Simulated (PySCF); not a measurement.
# Timings for GdB3H14O: r²SCAN and TPSSh

GdB3H14O has 19 atoms, and is taken here as neutral and with spin multiplicity 1. A run at the TPSSh level (159 basis functions) took 13 s in PySCF, on 4 threads of an AMD EPYC 9R45 (Zen 5), building on an earlier run. Every run below took under a minute.

Neighbour distances include: Gd–O 2.43 Å, Gd–B 2.48 to 2.49 Å, Gd–H 2.28 to 2.34 Å, O–H 0.97 Å. Single points with forces, computed with PySCF 2.14.0. Settings: Gd lcecp-1-SVP with ECP53, B def2-SVP, H def2-SVP, O def2-SVP (159 functions); density fitting; 7 f electrons in the core, outside the multiplicity; started from an earlier run. Each run used 4 threads of an AMD EPYC 9R45 (Zen 5).
- r²SCAN: 14 s; energy −193.97487 hartree, HOMO–LUMO gap 6.24 eV, dipole 5.84 D
- TPSSh: 13 s; energy −194.11393 hartree, HOMO–LUMO gap 6.77 eV, dipole 5.85 D

No ratio is drawn from the two times, because of a start from an earlier run.

The TPSSh run was launched with `OMP_NUM_THREADS=4 python run.py`.

Each time is the wall time of a single run on a host shared with other jobs, which makes it rough. The results hold for the settings shown, and need not be converged.
